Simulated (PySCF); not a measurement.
# NdBr2 at 2 levels of theory: results, times and hardware

NdBr2 has 3 atoms, and is taken here as neutral and with spin multiplicity 1. A run at the B3LYP level (95 basis functions) needed 4.5 s in PySCF, on 2 threads of an Arm Neoverse V1, building on an earlier run. Every run below took under ten seconds.

Neighbour distances: Nd–Br 2.83 Å. Single points with forces, computed with PySCF 2.14.0. Settings: Nd lcecp-0-SVP with ECP50, Br def2-SVP (95 functions); density fitting; 4 f electrons in the core, outside the multiplicity; started from an earlier run. Hardware for each run: 2 threads of an Arm Neoverse V1.

| Method | Energy (hartree) | HOMO–LUMO gap (eV) | Dipole (D) | Wall time |
| --- | --- | --- | --- | --- |
| PBE | −5174.87300 | 3.31 | 5.22 | 4.3 s |
| B3LYP | −5175.70879 | 4.53 | 5.43 | 4.5 s |

No cost ratio is given, because of a start from an earlier run.

The B3LYP run was launched with `OMP_NUM_THREADS=2 python run.py`.

Times are wall-clock times, each measured once on a host shared with other jobs, which makes it rough. The results hold for the settings shown, and need not be converged.
